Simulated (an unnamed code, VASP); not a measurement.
# What PBE and B3LYP cost for HgSe

The system is a crystal of composition HgSe. A relaxation of cell and atoms at the B3LYP level (2 atoms, 4×4×4 k mesh) needed 2.5 min in the unnamed code, on 2 threads of an Intel Xeon at 2.5 GHz (Skylake/Cascade Lake).

Starting cell: 2 atoms, space group F-43m, edges of 4.298 Å, angles of 60°, 28.07 Å³ per atom. Relaxations of cell and atoms, computed with the unnamed code. Settings: no spin polarisation.

| Method | Basis | k mesh | Relaxed volume (Å³/atom) | Gap (eV) | Wall time | Hardware | Notes |
| --- | --- | --- | --- | --- | --- | --- | --- |
| PBE | all-electron LAPW | 8×8×8 | 30.66 | none | 66 s | 1 thread, Arm Neoverse V2 |  |
| RPBE | all-electron LAPW | 8×8×8 | 32.07 | none | 70 s | 1 thread, Arm Neoverse V2 |  |
| r²SCAN | PAW, 500 eV | 12×12×12 | 29.54 | none | 81 s | 1 thread, Arm Neoverse V2 |  |
| HF | PAW, 420 eV | 4×4×4 | 31.49 | 5.52 | 70 s | 2 threads, Arm Neoverse V1 | also fields on a grid |
| B3LYP | PAW, 420 eV | 4×4×4 | 31.57 | none | 2.5 min | 2 threads, Intel Xeon at 2.5 GHz (Skylake/Cascade Lake) |  |
| HSE06 | PAW, 420 eV | 4×4×4 | 29.69 | none | 4.7 min | 2 threads, Intel Xeon at 2.5 GHz (Skylake/Cascade Lake) | also fields on a grid |
| PBE0 | PAW, 420 eV | 4×4×4 | 29.62 | none | 2.0 min | 2 threads, Intel Xeon at 2.5 GHz (Skylake/Cascade Lake) | also fields on a grid |

No ratio to PBE is drawn for the higher levels, since the runs differ in hardware or settings.

The cell is the same as at the start above. Single points, run with VASP 6.6.1. Settings: no spin polarisation.

| Method | Basis | k mesh | Gap (eV) | Pressure (GPa) | Hardware | Notes |
| --- | --- | --- | --- | --- | --- | --- |
| PBE | PAW (Hg, Se), 500 eV | 4×4×4 | none | 5.4 | 1 MPI rank, Intel Xeon Platinum 8375C (Ice Lake) |  |
| r²SCAN | PAW (Hg, Se), 520 eV | 8×8×8 | none | 3.2 | 1 MPI rank, Intel Xeon Platinum 8375C (Ice Lake) |  |
| HF | PAW (Hg, Se), 400 eV | 4×4×4 | 6.00 | 6.6 | 1 MPI rank, Intel Xeon Platinum 8375C (Ice Lake) | also fields on a grid |
| PBE0 | PAW (Hg, Se), 400 eV | 4×4×4 | 0.67 | 3.2 | 1 MPI rank, AMD EPYC 7R13 (Zen 3) | also fields on a grid |

Another cell: 2 atoms, space group F-43m, edges of 4.374 Å, angles of 60°, 29.58 Å³ per atom. Single points with forces and stress, computed with the unnamed code.

| Method | Basis | k mesh | Gap (eV) | Pressure (GPa) | Wall time | Hardware | Notes |
| --- | --- | --- | --- | --- | --- | --- | --- |
| PBE | PAW, 420 eV | 6×6×6 | none | 1.7 | 0.93 s | 4 threads, Arm Neoverse V1 | no spin polarisation; also fields on a grid |
| r²SCAN+SOC | fully relativistic PAW, 500 eV | 8×8×8 | none | −0.6 | 5.7 s | 1 × NVIDIA H100 + 2 threads, AMD EPYC 7R13 (Zen 3) | noncollinear spin; also bands on a path |
| HSE06 | PAW, 420 eV | 6×6×6 | none | −0.1 | 22 s | 1 × NVIDIA H100 + 2 threads, AMD EPYC 7R13 (Zen 3) | no spin polarisation; also bands on a path |

No ratio to PBE is drawn for r²SCAN+SOC or HSE06, since the runs differ in hardware and settings.

The B3LYP run was launched with `dft run input.yaml --threads 2 --pin off --max-ram 5632MiB --backend cpu --events-out ev --progress --plain --runs-dir out`.

Times are wall-clock times, each measured once on a shared host, where other jobs can slow it. Other jobs may have used the GPU too. The unnamed code was a development build of December 2026, and later builds may differ in speed. With spin, its times can include a search for a lower state. Gaps are read on the k mesh, which can miss the band edges. Results belong to these settings; their convergence is not shown here.
